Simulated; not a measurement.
# What HF and r²SCAN cost for CH2OSn2

CH2OSn2 (SMILES [O]1[C]2=[SnH][SnH]12) has 6 atoms, and is taken here as neutral and with spin multiplicity 1. A run at the r²SCAN-D4/def2-SVP level (90 basis functions) finished in 5.7 s, on 1 thread of an Intel Xeon at 2.5 GHz (Skylake/Cascade Lake). Every run below took under ten seconds.

Neighbour distances include: Sn–Sn 3.06 Å, Sn–O 2.49 Å, Sn–C 2.13 to 2.47 Å, C–O 1.17 Å. Single points, run with an electronic-structure code. Hardware for each run: 1 thread of an Intel Xeon at 2.5 GHz (Skylake/Cascade Lake).

| Method | Basis | Energy (hartree) | Wall time | Notes |
| --- | --- | --- | --- | --- |
| r²SCAN-D4 | def2-SVP (90 functions) | −543.09574 | 5.7 s | no search from other starts; core potential |
| HF | STO-3G (66 functions) | −12038.88273 | 5.1 s |  |

No ratio is drawn from the two times, since the runs differ in settings.

The r²SCAN-D4/def2-SVP run was launched with `dft run input.yaml --threads 1 --pin off --max-ram 2610MiB --events-out events.jsonl --progress --plain --runs-dir runs`.

Each time is the wall time of a single run on a shared host, where other jobs can slow it. The program was a development build of December 2026, and later builds may differ in speed. Unless noted, its times include a search for a lower state from other starts. The results hold for the settings shown, and need not be converged.
